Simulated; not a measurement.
# The cost of calculations on C2H6O2SeSi

C2H6O2SeSi (SMILES [SeH][SiH]1OCCO1) has 12 atoms, and is taken here as neutral and with spin multiplicity 1. A run at the CCSD(T)/def2-SVP level (136 basis functions) needed 25 s, on 4 threads of an Arm Neoverse V2. Every run below took under a minute.

Neighbour distances include: Si–Se 2.27 Å, Si–O 1.68 Å, C–O 1.43 Å, C–C 1.54 Å. Single points, computed with an electronic-structure code. Each one ran with 4 threads of an Arm Neoverse V2.
- MP2 (def2-TZVPP, 298 functions; 18 frozen orbitals): 7.8 s; energy −2919.13546 hartree, correlation energy −1.19137 hartree
- CCSD(T) (def2-SVP, 136 functions; 18 frozen orbitals): 25 s; energy −2918.29553 hartree, correlation energy −1.03665 hartree

No cost ratio is given, since the runs differ in settings.

Another geometry was used too. Neighbour distances include: Si–Se 2.25 Å, Si–O 1.63 Å, C–O 1.40 Å, C–C 1.54 Å. Single point, computed with an electronic-structure code. Settings: def2-SVP (136 functions); no search from other starts. r²SCAN-D4 took 2.0 s on 4 threads of an Arm Neoverse V2. Result: energy −2920.68825 hartree.

The CCSD(T)/def2-SVP run was launched with `dft run input.yaml --threads 4 --pin off --max-ram 7830MiB --events-out events.jsonl --progress --plain --runs-dir runs`.

Each time is the wall time of a single run on a shared host, where other jobs can slow it. The program was a development build of December 2026, and later builds may differ in speed. Unless noted, its times include a search for a lower state from other starts. Results belong to these settings; their convergence is not shown here.
